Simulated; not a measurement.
# How long does PBE0 take for C10H16CuN2O2?

C10H16CuN2O2 has 31 atoms, and is taken here with a charge of −1 and with spin multiplicity 3, which need not be its ground state. A run at the PBE0-D4/def2-TZVP level (575 basis functions) took 11 s, on one NVIDIA H100 GPU and 2 threads of an AMD EPYC 7R13 (Zen 3). Every run below took under a minute.

Neighbour distances include: Cu–O 1.97 Å, Cu–N 1.95 Å, C–O 1.28 Å, C–N 1.33 Å. Single points, run with an electronic-structure code. Settings: def2-TZVP (575 functions); unrestricted; no search from other starts; density fitting. Each one ran with one NVIDIA H100 GPU and 2 threads of an AMD EPYC 7R13 (Zen 3).

| Method | Energy (hartree) | Wall time | Notes |
| --- | --- | --- | --- |
| PBE-D4 | −2290.48772 | 6.0 s | started from an earlier run |
| HF | −2285.84802 | 4.7 s | started from an earlier run |
| PBE0-D4 | −2290.50674 | 11 s |  |

No ratio to PBE-D4 is drawn for PBE0-D4, since the runs differ in settings. The highest filled level lies above zero in at least one run, where the extra charge is then held only by the finite basis. ⟨S²⟩ of the unrestricted determinant reaches 2.16, against 2.00 for a pure spin state.

The PBE0-D4 run was launched with `dft run in.yaml --threads 2 --pin off --events-out ev --progress --plain --max-ram 32768MiB --backend cuda --devices 0, --max-vram 18GiB`.

Each time is the wall time of a single run on a shared host, where other jobs can slow it. Other jobs may have used the GPU too. The program was a development build of December 2026, and later builds may differ in speed. The results hold for the settings shown, and need not be converged.
